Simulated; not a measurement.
# Ca2S2: results and run times by method

Ca2S2 has 4 atoms, and is taken here as neutral and with spin multiplicity 5, which need not be its ground state. A run at the CCSD(T)/def2-TZVPP level (156 basis functions) took 20 s, on 4 threads of an Arm Neoverse V1, building on an earlier run. Every run below took under a minute.

Neighbour distances: Ca–Ca 3.90 Å, Ca–S 2.77 Å. Single points, computed with an electronic-structure code. Settings: unrestricted; no search from other starts; started from an earlier run. Each run used 4 threads of an Arm Neoverse V1.

| Method | Basis | Energy (hartree) | Correlation energy (hartree) | Wall time | Notes |
| --- | --- | --- | --- | --- | --- |
| LDA | def2-TZVP (146 functions) | −2145.16206 | – | 1.6 s |  |
| PBE-D4 | def2-TZVP (146 functions) | −2150.80887 | – | 6.5 s |  |
| B97M-V | def2-TZVP (146 functions) | −2151.04333 | – | 34 s |  |
| r²SCAN-D4 | def2-TZVP (146 functions) | −2151.46829 | – | 17 s |  |
| HF | def2-TZVP (146 functions) | −2148.69750 | – | 2.9 s |  |
| B3LYP-D4 | def2-TZVP (146 functions) | −2151.67213 | – | 7.5 s |  |
| BHLYP-D4 | def2-TZVP (146 functions) | −2151.62849 | – | 7.5 s |  |
| PBE0-D4 | def2-TZVP (146 functions) | −2150.96673 | – | 7.5 s |  |
| MP2 | def2-TZVP (146 functions) | −2149.36014 | −0.66264 | 3.1 s | 20 frozen orbitals |
| RPA@PBE | def2-TZVP (146 functions) | −2149.78262 | −1.15654 | 4.9 s | 20 frozen orbitals |
| CCSD(T) | def2-TZVPP (156 functions) | −2149.46100 | −0.76331 | 20 s | 20 frozen orbitals |

No ratio to PBE-D4/def2-TZVP is drawn for the higher levels, because of different settings or a start from an earlier run.

The CCSD(T)/def2-TZVPP run was launched with `dft run in.yaml --threads 4 --pin off --events-out ev --progress --plain --max-ram 3916MiB`.

Times are wall-clock times, each measured once on a shared host, where other jobs can slow it. The times of the program are those of a development build of December 2026. Results belong to these settings; their convergence is not shown here.
